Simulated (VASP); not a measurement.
# The cost of calculations on AlSi15C15

The system is a supercell of composition AlSi15C15 with a charge of −1 per cell. A run at the HSE06 level (31 atoms, 1×1×1 shifted k mesh) needed 2.9 min in VASP, with 1 MPI rank on an AMD EPYC 9R14 (Zen 4). Every run below took under five minutes.

Cell: 31 atoms, edges of 6.188, 6.188 and 10.129 Å, angles of 90°, 90° and 120°, 10.83 Å³ per atom. Single points with forces and stress, run with VASP 6.6.1. Settings: no spin polarisation.
- PBE (plane waves to 520 eV with PAW (Al, C, Si); 1×1×1 mesh): 64 s with 1 MPI rank on an Intel Xeon Platinum 8481C (Sapphire Rapids); largest force 2.040 eV/Å
- r²SCAN (plane waves to 580 eV with PAW (Al, C, Si); 1×1×1 shifted mesh; symmetry off): 3.3 min with 1 MPI rank on an AMD EPYC 9R14 (Zen 4); largest force 0.267 eV/Å
- HSE06 (plane waves to 520 eV with PAW (Al, C, Si); 1×1×1 shifted mesh; PRECFOCK = Fast; symmetry off; also fields on a grid): 2.9 min with 1 MPI rank on an AMD EPYC 9R14 (Zen 4); largest force 0.249 eV/Å

No ratio to PBE is drawn for r²SCAN or HSE06, since the runs differ in hardware and settings. The times of r²SCAN and HSE06 include a first step with PBE, which took 50 s and 48 s.

Each step of the HSE06 run was launched with `mpirun -np 1 vasp_std > vasp.out`.

Times are wall-clock times, each measured once on a shared host, where other jobs can slow it. The 1×1×1 mesh is coarse, and a denser one would cost more. The results hold for the settings shown, and need not be converged.
